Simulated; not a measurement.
# How long does r²SCAN take for LiBH4?

The system is a periodic cell of composition LiBH4. A run at the r²SCAN level (12 atoms, 6×6×4 k mesh) took 4.0 min, on 1 thread of an Arm Neoverse V1. Every run below took under five minutes.

Cell: 12 atoms, edges of 4.245, 4.256 and 5.792 Å, angles of 87.7°, 87.9° and 89.2°, 8.71 Å³ per atom. Single points, computed with an electronic-structure code. Settings: a 6×6×4 k mesh; no spin polarisation. Each one ran with 1 thread of an Arm Neoverse V1.

| Method | Basis | Gap (eV) | Pressure (GPa) | Largest force (eV/Å) | Wall time | Notes |
| --- | --- | --- | --- | --- | --- | --- |
| PBE | PAW, 420 eV | 6.14 | – | – | 18 s | started from an earlier run; also analysis of states |
| r²SCAN | PAW, 500 eV | 6.58 | −1.0 | 0.138 | 4.0 min | also forces, stress, bands on a path, DOS, populations and fields on a grid |

No cost ratio is given, since the runs differ in settings.

The r²SCAN run was launched with `dft run input.yaml --threads 1 --pin off --max-ram 2560MiB --backend cpu --events-out ev --progress --plain --runs-dir out`.

Times are wall-clock times, each measured once on a shared host, where other jobs can slow it. The times of the program are those of a development build of December 2026. Gaps are read on the k mesh, which can miss the band edges. Results belong to these settings; their convergence is not shown here.
